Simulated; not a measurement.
# PbO2 at 4 levels of theory: results, times and hardware

PbO2 has 3 atoms, and is taken here with a charge of +1 and with spin multiplicity 2. A run at the CCSD(T)/def2-TZVPP level (112 basis functions) needed 10 s, on 4 threads of an Arm Neoverse V1, building on an earlier run. Every run below took under a minute.

Neighbour distances: Pb–O 2.09 Å, O–O 1.53 Å. Single points, run with an electronic-structure code. Settings: unrestricted; core potential. Each run used 4 threads of an Arm Neoverse V1.

| Method | Basis | Energy (hartree) | Correlation energy (hartree) | Wall time | Notes |
| --- | --- | --- | --- | --- | --- |
| PBE-D4 | def2-TZVP (112 functions) | −342.88849 | – | 0.90 s | no search from other starts; started from an earlier run |
| r²SCAN-D4 | def2-TZVP (112 functions) | −343.01180 | – | 2.0 s | no search from other starts; started from an earlier run |
| PBE0-D4 | def2-TZVP (112 functions) | −342.82561 | – | 3.0 s |  |
| CCSD(T) | def2-TZVPP (112 functions) | −342.06890 | −0.83758 | 10 s | 6 frozen orbitals; no search from other starts; started from an earlier run |

No ratio to PBE-D4/def2-TZVP is drawn for r²SCAN-D4/def2-TZVP, PBE0-D4/def2-TZVP or CCSD(T)/def2-TZVPP, because of different settings or a start from an earlier run. ⟨S²⟩ of the unrestricted determinant reaches 0.97, against 0.75 for a pure spin state. The T1 diagnostic reaches 0.066, so coupled cluster is less dependable here than usual.

The CCSD(T)/def2-TZVPP run was launched with `dft run in.yaml --threads 4 --pin off --events-out ev --progress --plain --max-ram 3916MiB`.

Each time is the wall time of a single run on a shared host, where other jobs can slow it. The program was a development build of December 2026, and later builds may differ in speed. Unless noted, its times include a search for a lower state from other starts. The results hold for the settings shown, and need not be converged.
